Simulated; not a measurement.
The cost of calculations on In3As3

In3As3 has 6 atoms, and is taken here as neutral and with spin multiplicity 1. A run at the MP2/def2-TZVP level (294 basis functions) took 24 s, on 4 threads of an Arm Neoverse V2, building on an earlier run. Every run below took under a minute.

Neighbour distances: In–As 2.81 to 3.15 Å, As–As 2.36 to 2.44 Å. Single points, run with an electronic-structure code. Settings: def2-TZVP (294 functions); no search from other starts; core potential; started from an earlier run. Each one ran with 4 threads of an Arm Neoverse V2.

Method     Energy (hartree)  Correlation energy (hartree)  HOMO–LUMO gap (eV)  Dipole (D)  Wall time  Notes
PBE-D4     −7277.28103       –                             1.31                2.49        9.5 s      also forces
B97M-V     −7276.98849       –                             1.47                –           28 s
r²SCAN-D4  −7278.43223       –                             1.42                –           18 s
HF         −7270.38373       –                             6.39                –           25 s
PBE0-D4    −7277.44375       –                             2.60                –           25 s
MP2        −7272.04400       −1.66016                      –                   –           24 s       39 frozen orbitals

No ratio to PBE-D4 is drawn for the higher levels, since the runs differ in settings.

The MP2 run was launched with:
    dft run in.yaml --threads 4 --pin off --events-out ev --progress --plain --max-ram 4787MiB

Times are wall-clock times, each measured once on a host shared with other jobs, which makes it rough. The program was a development build of December 2026, and later builds may differ in speed. Results belong to these settings; their convergence is not shown here.
